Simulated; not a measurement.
# Timings for CH8B3N3O: r²SCAN, CCSD(T) and more

CH8B3N3O (SMILES CB1NBNB(O)N1) has 16 atoms, and is taken here as neutral and with spin multiplicity 1. A run at the CCSD(T)/def2-SVP level (152 basis functions) finished in 1.9 min, on 2 threads of an Intel Xeon at 2.5 GHz (Skylake/Cascade Lake). Every run below took under five minutes.

Neighbour distances include: B–O 1.38 Å, B–N 1.43 to 1.44 Å, B–C 1.59 Å, O–H 0.96 Å. Single points, computed with an electronic-structure code. Hardware for each run: 2 threads of an Intel Xeon at 2.5 GHz (Skylake/Cascade Lake).
- PBE0 (def2-SVPD, 227 functions; also forces): 26 s; energy −356.62846 hartree, HOMO–LUMO gap 7.65 eV, dipole 0.94 D
- MP2 (def2-TZVPP, 360 functions; 8 frozen orbitals): 38 s; energy −356.58638 hartree, correlation energy −1.31217 hartree
- CCSD(T) (def2-SVP, 152 functions; 8 frozen orbitals): 1.9 min; energy −356.02299 hartree, correlation energy −1.15169 hartree

No ratio to PBE0/def2-SVPD is drawn for MP2/def2-TZVPP or CCSD(T)/def2-SVP, since the runs differ in settings.

Another geometry was used too. Neighbour distances include: B–O 1.37 Å, B–N 1.41 to 1.43 Å, B–C 1.59 Å, O–H 0.96 Å. Single point, computed with an electronic-structure code. Settings: def2-SVP (152 functions); no search from other starts. r²SCAN-D4 took 5.4 s on 2 threads of an Intel Xeon at 2.5 GHz (Skylake/Cascade Lake). Result: energy −356.81544 hartree, HOMO–LUMO gap 6.74 eV.

The CCSD(T)/def2-SVP run was launched with `dft run input.yaml --threads 2 --pin off --max-ram 5220MiB --events-out events.jsonl --progress --plain --runs-dir runs`.

Each time is the wall time of a single run on a host shared with other jobs, which makes it rough. The times of the program are those of a development build of December 2026. Unless noted, its times include a search for a lower state from other starts. Results belong to these settings; their convergence is not shown here.
